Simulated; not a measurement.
# Timings for C2H6SSi: HF and r²SCAN

C2H6SSi (SMILES C#C.[SiH3]S) has 10 atoms, and is taken here as neutral and with spin multiplicity 1. A run at the r²SCAN-D4/def2-SVP level (94 basis functions) took 5.1 s, on 1 thread of an AMD EPYC (Zen 3).

Neighbour distances include: Si–S 2.15 Å, C–C 1.19 Å, S–H 1.32 Å, Si–H 1.45 to 1.46 Å. No bond of normal length joins C2H2 and SiH4S, which come within 2.90 Å. Single points, computed with an electronic-structure code. Each one ran with 1 thread of an AMD EPYC (Zen 3).
- r²SCAN-D4 (def2-SVP, 94 functions; no search from other starts): 5.1 s; energy −767.04282 hartree
- HF (STO-3G, 34 functions): 1.2 s; energy −756.96615 hartree

No ratio is drawn from the two times, since the runs differ in settings.

The r²SCAN-D4/def2-SVP run was launched with `dft run input.yaml --threads 1 --pin off --max-ram 2610MiB --events-out events.jsonl --progress --plain --runs-dir runs`.

Times are wall-clock times, each measured once on a shared host, where other jobs can slow it. The times of the program are those of a development build of December 2026. Unless noted, its times include a search for a lower state from other starts. Results belong to these settings; their convergence is not shown here.
